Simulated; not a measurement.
# Timings for Na3WO4Cl: PBE, PBE0 and more

The system is a crystal of composition Na3WO4Cl. A run at the PBE0 level (18 atoms, 2×2×4 k mesh) finished in 2.0 min, on 6 threads of an Intel Xeon Platinum 8488C (Sapphire Rapids). Every run below took under five minutes.

Starting cell: 18 atoms, space group P4/nmm, edges of 7.518, 7.518 and 5.360 Å, angles of 90°, 16.83 Å³ per atom. Relaxations of cell and atoms, computed with an electronic-structure code. Settings: a 4×4×6 k mesh; no spin polarisation. Each run used 6 threads of an Intel Xeon Platinum 8488C (Sapphire Rapids).
- PBE (plane waves to 420 eV with PAW (an earlier set)): 66 s; relaxed volume 17.36 Å³/atom, gap 4.61 eV
- PBEsol (plane waves to 420 eV with PAW (an earlier set)): 49 s; relaxed volume 16.61 Å³/atom, gap 4.62 eV
- r²SCAN (plane waves to 500 eV with PAW (an earlier set)): 1.8 min; relaxed volume 16.44 Å³/atom, gap 5.30 eV

No ratio to PBE is drawn for r²SCAN, since the runs differ in settings.

Another cell: 18 atoms, space group P4/nmm, edges of 7.465, 7.465 and 5.309 Å, angles of 90°, 16.44 Å³ per atom. Single point with forces, stress, DOS, Bader charges, populations and fields on a grid, computed with an electronic-structure code. Settings: plane waves to 420 eV with PAW (an earlier set); a 2×2×4 k mesh; no spin polarisation. PBE0 took 2.0 min on 6 threads of an Intel Xeon Platinum 8488C (Sapphire Rapids). Result: gap 7.03 eV, pressure −0.1 GPa, largest force 0.449 eV/Å.

The PBE0 run was launched with `dft run input.yaml --threads 6 --pin off --max-ram 14336MiB --backend cpu --events-out ev --progress --plain --runs-dir out`.

Times are wall-clock times, each measured once on a host shared with other jobs, which makes it rough. The times of the program are those of a development build of December 2026. Gaps are read on the k mesh, which can miss the band edges. The results hold for the settings shown, and need not be converged.
